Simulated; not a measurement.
# How long does PBE0 take for NaBr2?

NaBr2 has 3 atoms, and is taken here with a charge of −1 and with spin multiplicity 3, which need not be its ground state. A run at the PBE0-D4/def2-TZVPD level (149 basis functions) needed 5.5 s, on 4 threads of an Arm Neoverse V1. Every run below took under ten seconds.

Neighbour distances: Br–Br 2.93 Å, Na–Br 2.66 Å. Single points, computed with an electronic-structure code. Settings: def2-TZVPD (149 functions); unrestricted; no search from other starts. Each one ran with 4 threads of an Arm Neoverse V1.
- PBE-D4 (started from an earlier run): 3.4 s; energy −5309.82157 hartree
- r²SCAN-D4 (started from an earlier run): 9.5 s; energy −5310.64813 hartree
- PBE0-D4: 5.5 s; energy −5310.01111 hartree

No ratio to PBE-D4 is drawn for r²SCAN-D4 or PBE0-D4, because of different settings or a start from an earlier run. The highest filled level lies above zero in at least one run, where the extra charge is then held only by the finite basis.

The PBE0-D4 run was launched with `dft run in.yaml --threads 4 --pin off --events-out ev --progress --plain --max-ram 3916MiB`.

Times are wall-clock times, each measured once on a shared host, where other jobs can slow it. The times of the program are those of a development build of December 2026. The results hold for the settings shown, and need not be converged.
